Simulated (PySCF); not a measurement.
# How long does PBE0 take for C2H9GeNO?

C2H9GeNO (SMILES CC[O][GeH2][NH2]) has 14 atoms, and is taken here as neutral and with spin multiplicity 1. A TDDFT calculation at the PBE0/def2-SVPD level (193 basis functions) took 31 s in PySCF, on 1 thread of an Arm Neoverse V1. Every run below took under a minute.

Neighbour distances include: Ge–O 1.77 Å, Ge–N 1.80 Å, C–O 1.41 Å, C–C 1.52 Å. TDDFT calculations with polarisability, run with PySCF 2.14.0 (with in-house routines). Settings: density fitting. Each run used 1 thread of an Arm Neoverse V1.
- BP86 (pcseg-1, 128 functions; 1 singlet and 2 triplets; Tamm–Dancoff): 17 s; lowest singlet excitation 6.30 eV, HOMO–LUMO gap 6.28 eV
- PBE0 (def2-SVPD, 193 functions; 6 singlets and 2 triplets): 31 s; lowest singlet excitation 6.73 eV, HOMO–LUMO gap 8.08 eV

No cost ratio is given, since the runs differ in settings.

Each time is the wall time of a single run on a shared host, where other jobs can slow it. Results belong to these settings; their convergence is not shown here.
